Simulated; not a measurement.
# The cost of calculations on C5H2N

C5H2N (SMILES C#CC#CC#[NH+]) has 8 atoms, and is taken here with a charge of +1 and with spin multiplicity 1. A run at the MP2/def2-QZVPP level (396 basis functions) took 14 s, on 4 threads of an Intel Xeon Platinum 8259CL (Cascade Lake). Every run below took under five minutes.

Neighbour distances: C–N 1.15 Å, C–C 1.21 to 1.34 Å, N–H 1.00 Å, C–H 1.07 Å. Single points, run with an electronic-structure code. Hardware for each run: 4 threads of an Intel Xeon Platinum 8259CL (Cascade Lake).

| Method | Basis | Energy (hartree) | Correlation energy (hartree) | Wall time | Notes |
| --- | --- | --- | --- | --- | --- |
| LDA | def2-TZVPP | −243.93686 | – | 0.95 s |  |
| PBE-D4 | def2-TZVPP | −245.84407 | – | 1.4 s |  |
| r²SCAN-D4 | def2-TZVPP | −245.99560 | – | 2.2 s |  |
| B3LYP-D4 | def2-TZVPP | −246.14978 | – | 1.9 s |  |
| PBE0-D4 | def2-SVP (94 functions) | −245.56498 | – | 0.74 s |  |
| ωB97M-V | def2-TZVPP | −246.04460 | – | 5.6 s |  |
| B2PLYP | def2-TZVPP | −245.93905 | – | 4.0 s | 6 frozen orbitals |
| MP2 | def2-QZVPP (396 functions) | −245.61120 | −0.98154 | 14 s | 6 frozen orbitals |
| CCSD(T) | def2-TZVPP | −245.59723 | −0.97691 | 13 s | 6 frozen orbitals |

At the same numerical settings on the same kind of machine, ωB97M-V/def2-TZVPP took about 4.1 times as long as PBE-D4/def2-TZVPP, B2PLYP/def2-TZVPP about 2.9 times and CCSD(T)/def2-TZVPP about 9.9 times. No ratio to PBE-D4/def2-TZVPP is drawn for PBE0-D4/def2-SVP or MP2/def2-QZVPP, since the runs differ in settings.

Neighbour distances at the start: C–N 1.17 Å, C–C 1.24 to 1.34 Å, N–H 1.02 Å, C–H 1.09 Å. Geometry optimisations, computed with an electronic-structure code.

| Method | Basis | Energy (hartree) | Wall time | Hardware | Notes |
| --- | --- | --- | --- | --- | --- |
| LDA | def2-SVP (94 functions) | −243.66751 | 22 s | 4 threads, Intel Xeon at 2.5 GHz (Skylake/Cascade Lake) |  |
| r²SCAN-D4 | def2-TZVPP | −245.99592 | 2.1 min | 4 threads, Intel Xeon at 2.5 GHz (Skylake/Cascade Lake) |  |
| B3LYP-D4 | def2-TZVPP | −246.14980 | 2.3 min | 4 threads, Intel Xeon at 2.5 GHz (Skylake/Cascade Lake) |  |
| B2PLYP | def2-TZVPP | −245.93932 | 48 s | 4 threads, Intel Xeon Platinum 8375C (Ice Lake) | 6 frozen orbitals |

No ratio to LDA/def2-SVP is drawn for r²SCAN-D4/def2-TZVPP, B3LYP-D4/def2-TZVPP or B2PLYP/def2-TZVPP, since the runs differ in hardware or settings.

The MP2/def2-QZVPP run was launched with `dft run input.yaml --threads 4 --pin off --max-ram 10240MiB --backend cpu --events-out ev --progress --plain --runs-dir out`.

Times are wall-clock times, each measured once on a host shared with other jobs, which makes it rough. The times of the program are those of a development build of December 2026. Unless noted, its times include a search for a lower state from other starts. Results belong to these settings; their convergence is not shown here.
